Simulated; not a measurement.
# Li6S2: results and run times by method

Li6S2 has 8 atoms, and is taken here as neutral and with spin multiplicity 1. A run at the CCSD(T)/def2-TZVPP level (198 basis functions) took 69 s, on 4 threads of an AMD EPYC 7R43 (Zen 3), building on an earlier run. Every run below took under five minutes.

Neighbour distances: Li–S 2.19 to 2.38 Å, Li–Li 2.61 to 3.07 Å. Single points, computed with an electronic-structure code. Settings: no search from other starts. Each run used 4 threads of an AMD EPYC 7R43 (Zen 3).

| Method | Basis | Energy (hartree) | Correlation energy (hartree) | HOMO–LUMO gap (eV) | Dipole (D) | Wall time | Notes |
| --- | --- | --- | --- | --- | --- | --- | --- |
| LDA | def2-TZVP (158 functions) | −838.23686 | – | 0.65 | – | 1.2 s | started from an earlier run |
| PBE-D4 | def2-TZVP (158 functions) | −841.30659 | – | 0.64 | – | 2.1 s | started from an earlier run |
| r²SCAN-D4 | def2-TZVP (158 functions) | −841.69912 | – | 0.74 | 2.42 | 4.2 s | started from an earlier run; also forces |
| HF | 6-31G (80 functions) | −839.93895 | – | 3.64 | – | 0.90 s |  |
| HSE06-D4 | def2-TZVP (158 functions) | −841.37378 | – | 0.82 | – | 2.6 s | started from an earlier run |
| PBE0-D4 | def2-TZVP (158 functions) | −841.39329 | – | 1.43 | – | 2.5 s | started from an earlier run |
| r²SCAN0-D4 | def2-TZVP (158 functions) | −841.68677 | – | 1.50 | – | 4.4 s | started from an earlier run |
| PBE-QIDH | def2-TZVP (158 functions) | −841.23219 | – | – | – | 4.6 s | 10 frozen orbitals; started from an earlier run |
| MP2 | def2-TZVP (158 functions) | −840.63193 | −0.60646 | – | – | 2.0 s | 10 frozen orbitals; started from an earlier run |
| RPA@PBE | def2-TZVP (158 functions) | −841.09371 | −1.11029 | – | – | 6.0 s | 10 frozen orbitals; started from an earlier run |
| CCSD(T) | def2-TZVPP (198 functions) | −840.73775 | −0.70978 | – | – | 69 s | 10 frozen orbitals; started from an earlier run |

No ratio to PBE-D4/def2-TZVP is drawn for the higher levels, because of different settings or a start from an earlier run.

The CCSD(T)/def2-TZVPP run was launched with `dft run in.yaml --threads 4 --pin off --events-out ev --progress --plain --max-ram 3916MiB`.

Each time is the wall time of a single run on a shared host, where other jobs can slow it. The times of the program are those of a development build of December 2026. The results hold for the settings shown, and need not be converged.
